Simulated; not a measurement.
# C6H7B at 3 levels of theory: results, times and hardware

C6H7B (SMILES C=CB1C=CC=C1) has 14 atoms, and is taken here as neutral and with spin multiplicity 1. A run at the CCSD(T)/def2-SVP level (133 basis functions) finished in 12 s, on 2 threads of an Intel Xeon 6975P-C (Granite Rapids). Every run below took under a minute.

Neighbour distances: C–C 1.35 to 1.51 Å, B–C 1.54 to 1.59 Å, C–H 1.09 to 1.10 Å. Single points, computed with an electronic-structure code. Each one ran with 2 threads of an Intel Xeon 6975P-C (Granite Rapids).
- MP2 (def2-TZVPP, 315 functions; 7 frozen orbitals): 11 s; energy −257.03163 hartree, correlation energy −1.03350 hartree
- CCSD(T) (def2-SVP, 133 functions; 7 frozen orbitals): 12 s; energy −256.67307 hartree, correlation energy −0.95375 hartree

No ratio is drawn from the two times, since the runs differ in settings.

Another geometry was used too. Neighbour distances: C–C 1.33 to 1.48 Å, B–C 1.54 to 1.58 Å, C–H 1.08 to 1.09 Å. Single point, computed with an electronic-structure code. Settings: def2-SVP (133 functions); no search from other starts. r²SCAN-D4 took 1.6 s on 2 threads of an Intel Xeon 6975P-C (Granite Rapids). Result: energy −257.27445 hartree, HOMO–LUMO gap 1.92 eV.

The CCSD(T)/def2-SVP run was launched with `dft run input.yaml --threads 2 --pin off --max-ram 5220MiB --events-out events.jsonl --progress --plain --runs-dir runs`.

Each time is the wall time of a single run on a shared host, where other jobs can slow it. The program was a development build of December 2026, and later builds may differ in speed. Unless noted, its times include a search for a lower state from other starts. Results belong to these settings; their convergence is not shown here.
